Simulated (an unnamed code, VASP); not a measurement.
# How long does HSE06 take for Ca11CuO12?

The system is a supercell of composition Ca11CuO12 with a charge of +1 per cell. A run at the HSE06 level (24 atoms, 1×1×1 shifted k mesh) needed 10 s in the unnamed code, on one NVIDIA H100 GPU and 4 threads of an AMD EPYC 7R13 (Zen 3).

Cell: 24 atoms, edges of 6.742, 6.742 and 10.114 Å, angles of 60°, 13.55 Å³ per atom. Single points with forces, populations and analysis of states, run with the unnamed code. Settings: a 1×1×1 shifted k mesh; spin-polarised; symmetry off.

| Method | Basis | Gap (eV) | Largest force (eV/Å) | Net moment (μB) | Wall time | Hardware |
| --- | --- | --- | --- | --- | --- | --- |
| r²SCAN | PAW, 500 eV | 0.95 | 0.116 | 2.00 | 35 s | 4 threads, AMD EPYC 7R13 (Zen 3) |
| HSE06 | PAW, 420 eV | 1.95 | 0.217 | 2.00 | 10 s | 1 × NVIDIA H100 + 4 threads, AMD EPYC 7R13 (Zen 3) |

No ratio is drawn from the two times, since the runs differ in hardware and settings. At one k point in this cell, the results of HSE06 may be off.

The cell is the same as above. Single point with forces, stress and populations, run with VASP 6.6.1. Settings: plane waves to 520 eV with PAW (Ca_sv, Cu, O); a 1×1×1 shifted k mesh; spin-polarised; symmetry off. PBEsol result: largest force 0.040 eV/Å, net moment 2.00 μB.

The HSE06 run was launched with `dft run in.yaml --threads 4 --pin off --max-ram 42750MiB --runs-dir r --events-out ev --progress --plain --backend cuda --devices 0, --max-vram 37GiB`.

Each time is the wall time of a single run on a shared host, where other jobs can slow it. Other jobs may have used the GPU too. The times of the unnamed code are those of a development build of December 2026. With spin, its times can include a search for a lower state. Gaps lie between the cell's highest filled and lowest empty level on the k mesh. The 1×1×1 mesh is coarse, and a denser one would cost more. The results hold for the settings shown, and need not be converged.
